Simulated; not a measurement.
What PBE and CCSD(T) cost for Tl3Cl2

Tl3Cl2 has 5 atoms, and is taken here with a charge of +1 and with spin multiplicity 5, which need not be its ground state. A run at the CCSD(T)/def2-SVP level (114 basis functions) finished in 23 s, on 4 threads of an Intel Xeon 6975P-C (Granite Rapids), building on an earlier run. Every run below took under a minute.

Neighbour distances: Tl–Tl 3.45 to 3.57 Å, Tl–Cl 2.79 Å. Single points, computed with an electronic-structure code. Settings: unrestricted; no search from other starts; core potential; started from an earlier run. Hardware for each run: 4 threads of an Intel Xeon 6975P-C (Granite Rapids).

Method     Basis                      Energy (hartree)  Correlation energy (hartree)  Wall time  Notes
PBE-D4     def2-TZVP (224 functions)  −1437.47801       –                             2.7 s
r²SCAN-D4  def2-TZVP (224 functions)  −1437.91266       –                             6.5 s
PBE0-D4    def2-TZVP (224 functions)  −1437.42169       –                             8.0 s
ωB97M-V    def2-TZVP (224 functions)  −1437.42030       –                             40 s
B2PLYP     def2-TZVP (224 functions)  −1436.77383       –                             14 s       22 frozen orbitals
MP2        def2-TZVP (224 functions)  −1434.73788       −1.40152                      7.0 s      22 frozen orbitals
CCSD(T)    def2-SVP (114 functions)   −1433.54134       −0.52128                      23 s       22 frozen orbitals

No ratio to PBE-D4/def2-TZVP is drawn for the higher levels, because of different settings or a start from an earlier run.

The CCSD(T)/def2-SVP run was launched with:
    dft run in.yaml --threads 4 --pin off --events-out ev --progress --plain --max-ram 8704MiB

Each time is the wall time of a single run on a host shared with other jobs, which makes it rough. The times of the program are those of a development build of December 2026. Results belong to these settings; their convergence is not shown here.
